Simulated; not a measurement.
Timings for C2H7NSSi: r²SCAN, CCSD(T) and more

C2H7NSSi (SMILES CC(=S)[SiH2]N) has 12 atoms, and is taken here as neutral and with spin multiplicity 1. A run at the CCSD(T)/def2-SVP level (113 basis functions) finished in 7.8 s, on 2 threads of an Intel Xeon Platinum 8488C (Sapphire Rapids).

Neighbour distances include: C–S 1.64 Å, Si–N 1.73 Å, Si–C 1.92 Å, C–C 1.50 Å. Single points, computed with an electronic-structure code. Each run used 2 threads of an Intel Xeon Platinum 8488C (Sapphire Rapids).

Method   Basis                       Energy (hartree)  Correlation energy (hartree)  Wall time  Notes
MP2      def2-TZVPP (275 functions)  −821.65378        −0.84435                      7.2 s      13 frozen orbitals
CCSD(T)  def2-SVP (113 functions)    −821.16825        −0.75755                      7.8 s      13 frozen orbitals

No cost ratio is given, since the runs differ in settings.

Another geometry was used too. Neighbour distances include: C–S 1.63 Å, Si–N 1.72 Å, Si–C 1.91 Å, C–C 1.49 Å. Single point, run with an electronic-structure code. Settings: def2-SVP (113 functions); no search from other starts. r²SCAN-D4 took 1.4 s on 2 threads of an Intel Xeon Platinum 8488C (Sapphire Rapids). Result: energy −822.41479 hartree.

The CCSD(T)/def2-SVP run was launched with:
    dft run input.yaml --threads 2 --pin off --max-ram 4350MiB --events-out events.jsonl --progress --plain --runs-dir runs

Times are wall-clock times, each measured once on a host shared with other jobs, which makes it rough. The times of the program are those of a development build of December 2026. Unless noted, its times include a search for a lower state from other starts. The results hold for the settings shown, and need not be converged.
